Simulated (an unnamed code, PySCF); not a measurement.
The cost of calculations on C4H9OPSi

C4H9OPSi (SMILES O=[PH]1C=C([SiH3])CC1) has 16 atoms, and is taken here as neutral and with spin multiplicity 1. An NMR calculation at the PBE0/pcSseg-1 level (178 basis functions) took 30 s in PySCF, on 1 thread of an Arm Neoverse V1.

Neighbour distances include: P–O 1.46 Å, C–P 1.80 to 1.83 Å, Si–C 1.89 Å, C–C 1.33 to 1.53 Å. NMR calculations, run with PySCF 2.14.0 (with in-house routines). Settings: pcSseg-1 (178 functions); density fitting. Each one ran with 1 thread of an Arm Neoverse V1.

Method   Mean C shielding (ppm)  Mean H shielding (ppm)  HOMO–LUMO gap (eV)  Wall time  Notes
HCTH407  90.7                    27.59                   4.19                35 s
PBE0     91.0                    27.66                   6.45                30 s       also field gradients and fields on a grid

No ratio is drawn from the two times, since the runs differ in settings.

Another geometry was used too. Neighbour distances include: P–O 1.47 Å, C–P 1.80 to 1.84 Å, Si–C 1.89 Å, C–C 1.33 to 1.53 Å. Single point, run with the unnamed code. Settings: def2-SVP (151 functions); no search from other starts; r²SCAN-D4 on 2 threads of an Intel Xeon 6975P-C (Granite Rapids). Result: energy −863.34065 hartree, HOMO–LUMO gap 4.46 eV.

The r²SCAN-D4/def2-SVP run was launched with:
    dft run input.yaml --threads 2 --pin off --max-ram 5220MiB --events-out events.jsonl --progress --plain --runs-dir runs

Times are wall-clock times, each measured once on a host shared with other jobs, which makes it rough. The unnamed code was a development build of December 2026. The results hold for the settings shown, and need not be converged.
